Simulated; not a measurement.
How long does CCSD(T) take for CH3BrCuGa?

CH3BrCuGa has 7 atoms, and is taken here as neutral and with spin multiplicity 1. A run at the CCSD(T)/def2-SVP level (124 basis functions) took 50 s, on 2 threads of an Arm Neoverse V1. Every run below took under a minute.

Neighbour distances include: Ga–Br 2.68 Å, Cu–Br 2.34 Å, Cu–Ga 2.40 Å, Cu–C 1.90 Å. Single points, computed with an electronic-structure code. Each run used 2 threads of an Arm Neoverse V1.

Method   Basis                       Energy (hartree)  Correlation energy (hartree)  HOMO–LUMO gap (eV)  Dipole (D)  Wall time  Notes
PBE0     def2-TZVPD (223 functions)  −6178.69618       –                             4.50                1.63        19 s       also forces
MP2      def2-TZVPP (233 functions)  −6175.85055       −1.57893                      –                   –           15 s       24 frozen orbitals
CCSD(T)  def2-SVP (124 functions)    −6174.44325       −1.00810                      –                   –           50 s       24 frozen orbitals

No ratio to PBE0/def2-TZVPD is drawn for MP2/def2-TZVPP or CCSD(T)/def2-SVP, since the runs differ in settings.

Another geometry was used too. Neighbour distances include: Ga–Br 2.63 Å, Cu–Br 2.28 Å, Cu–Ga 2.57 Å, Cu–C 1.98 Å. Single point, computed with an electronic-structure code. Settings: def2-SVP (124 functions); no search from other starts. r²SCAN-D4 took 4.2 s on 2 threads of an Arm Neoverse V1. Result: energy −6178.64505 hartree.

The CCSD(T)/def2-SVP run was launched with:
    dft run input.yaml --threads 2 --pin off --max-ram 4350MiB --events-out events.jsonl --progress --plain --runs-dir runs

Times are wall-clock times, each measured once on a shared host, where other jobs can slow it. The times of the program are those of a development build of December 2026. Unless noted, its times include a search for a lower state from other starts. The results hold for the settings shown, and need not be converged.
